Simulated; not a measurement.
C4H5F2N: results and run times by method

C4H5F2N (SMILES N#CC(F)CCF) has 12 atoms, and is taken here as neutral and with spin multiplicity 1. A run at the r²SCAN-D4/def2-SVP level (123 basis functions) needed 2.2 s, on 2 threads of an Intel Xeon at 2.7 GHz. Every run below took under ten seconds.

Neighbour distances: C–F 1.37 to 1.38 Å, C–N 1.14 Å, C–C 1.46 to 1.53 Å, C–H 1.09 to 1.10 Å. Single points, run with an electronic-structure code. Hardware for each run: 2 threads of an Intel Xeon at 2.7 GHz.

Method     Basis                     Energy (hartree)  Wall time  Notes
r²SCAN-D4  def2-SVP (123 functions)  −409.31110        2.2 s      no search from other starts
HF         STO-3G (40 functions)     −402.31622        0.34 s

No ratio is drawn from the two times, since the runs differ in settings.

The r²SCAN-D4/def2-SVP run was launched with:
    dft run input.yaml --threads 2 --pin off --max-ram 4350MiB --events-out events.jsonl --progress --plain --runs-dir runs

Times are wall-clock times, each measured once on a host shared with other jobs, which makes it rough. The times of the program are those of a development build of December 2026. Unless noted, its times include a search for a lower state from other starts. The results hold for the settings shown, and need not be converged.
